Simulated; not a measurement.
CBFGa: results and run times by method

CBFGa (SMILES FB=[C+][Ga]) has 4 atoms, and is taken here with a charge of +1 and with spin multiplicity 3, which need not be its ground state. A run at the CCSD(T)/def2-TZVPP level (141 basis functions) needed 87 s, on 1 thread of an Arm Neoverse N1. Every run below took under five minutes.

Neighbour distances: Ga–C 2.33 Å, B–F 1.25 Å, B–C 1.46 Å. Single points, computed with an electronic-structure code. Settings: unrestricted. Hardware for each run: 1 thread of an Arm Neoverse N1.

Method   Basis                       Energy (hartree)  Correlation energy (hartree)  Wall time  Notes
PBE0     def2-TZVPD (168 functions)  −2086.92009       –                             46 s       also forces
CCSD(T)  def2-TZVPP (141 functions)  −2085.65498       −0.63764                      87 s       12 frozen orbitals

No ratio is drawn from the two times, since the runs differ in settings.

Another geometry was used too. Neighbour distances: Ga–C 2.26 Å, B–F 1.25 Å, B–C 1.42 Å. Single point, run with an electronic-structure code. Settings: def2-SVP (74 functions); unrestricted; no search from other starts. r²SCAN-D4 took 7.2 s on 1 thread of an Arm Neoverse N1. Result: energy −2086.81473 hartree.

The CCSD(T)/def2-TZVPP run was launched with:
    dft run input.yaml --threads 1 --pin off --max-ram 2610MiB --events-out events.jsonl --progress --plain --runs-dir runs

Each time is the wall time of a single run on a host shared with other jobs, which makes it rough. The times of the program are those of a development build of December 2026. Unless noted, its times include a search for a lower state from other starts. The results hold for the settings shown, and need not be converged.
